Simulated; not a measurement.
# Timings for ZnSe2: PBE, CCSD(T) and more

ZnSe2 has 3 atoms, and is taken here with a charge of −1 and with spin multiplicity 2. A run at the CCSD(T)/def2-SVPD level (116 basis functions) needed 16 s, on 4 threads of an Arm Neoverse V2, building on an earlier run. Every run below took under a minute.

Neighbour distances: Se–Se 2.31 Å, Zn–Se 2.48 Å. Single points, run with an electronic-structure code. Settings: unrestricted; no search from other starts; started from an earlier run. Each run used 4 threads of an Arm Neoverse V2.

| Method | Basis | Energy (hartree) | Correlation energy (hartree) | Wall time | Notes |
| --- | --- | --- | --- | --- | --- |
| PBE-D4 | def2-TZVPD (165 functions) | −6581.62177 | – | 5.5 s | also forces |
| r²SCAN-D4 | def2-TZVPD (165 functions) | −6582.55889 | – | 10 s |  |
| CAM-B3LYP-D4 | def2-TZVPD (165 functions) | −6582.95220 | – | 11 s |  |
| LC-ωPBE | def2-TZVPD (165 functions) | −6581.67646 | – | 9.5 s |  |
| PBE0-D4 | def2-TZVPD (165 functions) | −6581.78164 | – | 19 s |  |
| CCSD(T) | def2-SVPD (116 functions) | −6577.51014 | −0.78202 | 16 s | 27 frozen orbitals |

No ratio to PBE-D4/def2-TZVPD is drawn for the higher levels, since the runs differ in settings. The highest filled level lies above zero in at least one run, where the extra charge is then held only by the finite basis.

The CCSD(T)/def2-SVPD run was launched with `dft run in.yaml --threads 4 --pin off --events-out ev --progress --plain --max-ram 3916MiB`.

Each time is the wall time of a single run on a shared host, where other jobs can slow it. The program was a development build of December 2026, and later builds may differ in speed. The results hold for the settings shown, and need not be converged.
